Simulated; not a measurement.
# What MP2 and CCSD(T) cost for C4H3BCl2

C4H3BCl2 (SMILES ClB1C=CC=C1Cl) has 10 atoms, and is taken here as neutral and with spin multiplicity 3, which need not be its ground state. A run at the CCSD(T)/def2-SVP level (121 basis functions) took 39 s, on 2 threads of an Intel Xeon 6975P-C (Granite Rapids).

Neighbour distances include: C–Cl 1.69 Å, B–Cl 1.75 Å, C–C 1.39 to 1.44 Å, B–C 1.54 Å. Single points, computed with an electronic-structure code. Settings: unrestricted. Each one ran with 2 threads of an Intel Xeon 6975P-C (Granite Rapids).
- MP2 (def2-TZVPP, 281 functions; 15 frozen orbitals): 24 s; energy −1098.02729 hartree, correlation energy −1.05367 hartree
- CCSD(T) (def2-SVP, 121 functions; 15 frozen orbitals): 39 s; energy −1097.38239 hartree, correlation energy −0.91803 hartree

No cost ratio is given, since the runs differ in settings.

The CCSD(T)/def2-SVP run was launched with `dft run input.yaml --threads 2 --pin off --max-ram 5220MiB --events-out events.jsonl --progress --plain --runs-dir runs`.

Each time is the wall time of a single run on a shared host, where other jobs can slow it. The program was a development build of December 2026, and later builds may differ in speed. Unless noted, its times include a search for a lower state from other starts. The results hold for the settings shown, and need not be converged.
